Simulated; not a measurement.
# C3H7 at 6 levels of theory: results, times and hardware

C3H7 has 10 atoms, and is taken here with a charge of −1 and with spin multiplicity 1. A run at the CCSD(T)/def2-TZVPPD level (230 basis functions) finished in 8.6 min, on 2 threads of an Arm Neoverse V2. Every run below took under ten minutes.

Neighbour distances: C–C 1.38 to 1.39 Å, C–H 1.08 to 1.10 Å, H–H 0.76 Å. No bond of normal length joins C3H5 and H2, which come within 2.43 Å. Single points, computed with an electronic-structure code. Settings: def2-TZVPPD (230 functions). Each run used 2 threads of an Arm Neoverse V2.

| Method | Energy (hartree) | Correlation energy (hartree) | HOMO–LUMO gap (eV) | Wall time | Notes |
| --- | --- | --- | --- | --- | --- |
| PBE-D4 | −118.33013 | – | – | 2.2 s |  |
| r²SCAN-D4 | −118.41588 | – | – | 4.4 s |  |
| B3LYP-D4 | −118.52018 | – | – | 3.5 s |  |
| PBE0-D4 | −118.34267 | – | 3.41 | 3.2 s |  |
| ωB97M-V | −118.41254 | – | – | 11 s |  |
| CCSD(T) | −118.22362 | −0.62222 | – | 8.6 min | 3 frozen orbitals |

With matching settings and hardware, r²SCAN-D4 took about 2.0 times as long as PBE-D4, ωB97M-V about 5.0 times and CCSD(T) about 230 times. The highest filled level lies above zero in at least one run, where the extra charge is then held only by the finite basis.

The CCSD(T) run was launched with `dft run in.yaml --threads 2 --pin off --events-out ev --progress --plain --max-ram 4352MiB`.

Each time is the wall time of a single run on a shared host, where other jobs can slow it. The program was a development build of December 2026, and later builds may differ in speed. Unless noted, its times include a search for a lower state from other starts. Results belong to these settings; their convergence is not shown here.
